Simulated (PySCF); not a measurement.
Timings for C7H6O2: KT3 and PBE0

C7H6O2 (SMILES CC#CC1C=COC1=O) has 15 atoms, and is taken here as neutral and with spin multiplicity 1. An NMR calculation at the PBE0/pcSseg-1 level (183 basis functions) finished in 32 s in PySCF, on 1 thread of an Arm Neoverse V1. Every run below took under a minute.

Neighbour distances: C–O 1.19 to 1.37 Å, C–C 1.20 to 1.53 Å, C–H 1.07 to 1.10 Å. NMR calculations, computed with PySCF 2.14.0 (with in-house routines). Settings: density fitting. Hardware for each run: 1 thread of an Arm Neoverse V1.

Method  Basis                      Mean C shielding (ppm)  Mean H shielding (ppm)  HOMO–LUMO gap (eV)  Wall time  Notes
KT3     6-31++G** (198 functions)  114.7                   28.16                   4.43                48 s
PBE0    pcSseg-1 (183 functions)   93.4                    27.96                   6.70                32 s       also field gradients and fields on a grid

No ratio is drawn from the two times, since the runs differ in settings.

Each time is the wall time of a single run on a host shared with other jobs, which makes it rough. The results hold for the settings shown, and need not be converged.
